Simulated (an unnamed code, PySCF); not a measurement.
# What CCSD(T) cost for C6H5FN2

C6H5FN2 (SMILES C=Cc1nccnc1F) has 14 atoms, and is taken here as neutral and with spin multiplicity 1. A run at the CCSD(T)/def2-SVP level (151 basis functions) took 2.1 min in the unnamed code, on 2 threads of an Arm Neoverse V1.

Neighbour distances: C–F 1.34 Å, C–N 1.31 to 1.33 Å, C–C 1.33 to 1.45 Å, C–H 1.08 Å. NMR calculations with field gradients, computed with PySCF 2.14.0 (with in-house routines). Settings: pcSseg-1 (178 functions); density fitting. Each one ran with 1 thread of an Intel Xeon at 2.5 GHz.

| Method | Mean C shielding (ppm) | Mean H shielding (ppm) | HOMO–LUMO gap (eV) | Notes |
| --- | --- | --- | --- | --- |
| revPBE | 40.8 | 24.13 | 3.36 | continuum solvent, acetone; also a triplet excitation |
| PBE0 | 41.6 | 24.12 | 5.17 |  |

Another geometry was used too. Neighbour distances: C–F 1.34 Å, C–N 1.31 to 1.34 Å, C–C 1.34 to 1.47 Å, C–H 1.09 to 1.10 Å. Single points, run with the unnamed code. Each one ran with 2 threads of an Arm Neoverse V1.

| Method | Basis | Energy (hartree) | Correlation energy (hartree) | Wall time | Notes |
| --- | --- | --- | --- | --- | --- |
| MP2 | def2-TZVPP (349 functions) | −440.16385 | −1.57389 | 29 s | 9 frozen orbitals |
| CCSD(T) | def2-SVP (151 functions) | −439.45312 | −1.36647 | 2.1 min | 9 frozen orbitals |

No ratio is drawn from the two times, since the runs differ in settings.

Neighbour distances: C–F 1.34 Å, C–N 1.31 to 1.33 Å, C–C 1.33 to 1.45 Å, C–H 1.08 Å. Single point, run with the unnamed code. Settings: def2-SVP (151 functions); no search from other starts. r²SCAN-D4 took 4.8 s on 2 threads of an Arm Neoverse V1. Result: energy −440.39996 hartree, HOMO–LUMO gap 3.82 eV.

The CCSD(T)/def2-SVP run was launched with `dft run input.yaml --threads 2 --pin off --max-ram 5220MiB --events-out events.jsonl --progress --plain --runs-dir runs`.

Each time is the wall time of a single run on a host shared with other jobs, which makes it rough. The unnamed code was a development build of December 2026, and later builds may differ in speed. Unless noted, its times include a search for a lower state from other starts. The results hold for the settings shown, and need not be converged.
